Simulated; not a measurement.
# What BLYP and BHLYP cost for C3H7GaO

C3H7GaO has 12 atoms, and is taken here with a charge of +1 and with spin multiplicity 2. A run at the BHLYP-D4/cc-pVTZ-DK level (261 basis functions) finished in 6.5 s, on 4 threads of an AMD EPYC 9R45 (Zen 5). Every run below took under ten seconds.

Neighbour distances include: Ga–C 1.97 Å, C–O 1.41 to 1.44 Å, C–C 1.48 to 1.50 Å, Ga–H 1.57 Å. Single point, computed with an electronic-structure code. Settings: cc-pVTZ-DK (261 functions); restricted open-shell. BHLYP-D4 took 6.5 s on 4 threads of an AMD EPYC 9R45 (Zen 5). Result: energy −2137.23244 hartree.

Another geometry was used too. Neighbour distances include: Ga–C 2.01 Å, C–O 1.32 to 1.46 Å, C–C 1.46 to 1.53 Å, Ga–H 1.53 to 1.58 Å. The geometry need not be a minimum. Single point with forces, run with an electronic-structure code. Settings: x2c-TZVPPall (270 functions); restricted open-shell. BLYP took 7.0 s on 4 threads of an AMD EPYC 9R45 (Zen 5). Result: energy −2137.41151 hartree.

The BHLYP-D4/cc-pVTZ-DK run was launched with `dft run in.yaml --threads 4 --pin off --events-out ev --progress --plain --max-ram 10444MiB`.

Times are wall-clock times, each measured once on a shared host, where other jobs can slow it. The program was a development build of December 2026, and later builds may differ in speed. Unless noted, its times include a search for a lower state from other starts. The results hold for the settings shown, and need not be converged.
